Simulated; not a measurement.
# Cd6In6Sb6Te6 at 2 levels of theory: results, times and hardware

The system is an interface cell of composition Cd6In6Sb6Te6. A run at the HSE06 level (24 atoms, 4×3×1 k mesh) took 13 min, on 8 threads of an Intel Xeon at 2.5 GHz (Skylake/Cascade Lake), building on an earlier run.

Cell: 24 atoms, edges of 4.582, 6.480 and 27.731 Å, angles of 90°. Single points, computed with an electronic-structure code. Settings: plane waves to 420 eV with PAW; no spin polarisation. Each one ran with 8 threads of an Intel Xeon at 2.5 GHz (Skylake/Cascade Lake).
- PBE (6×4×1 mesh): 41 s; no gap
- HSE06 (4×3×1 mesh; started from an earlier run; also fields on a grid): 13 min; gap 0.65 eV

No cost ratio is given, since the runs differ in settings.

The HSE06 run was launched with `dft run input.yaml --threads 8 --pin off --max-ram 23552MiB --backend cpu --events-out ev --progress --plain --runs-dir out`.

Times are wall-clock times, each measured once on a host shared with other jobs, which makes it rough. The times of the program are those of a development build of December 2026. Gaps lie between the cell's highest filled and lowest empty level on the k mesh. The results hold for the settings shown, and need not be converged.
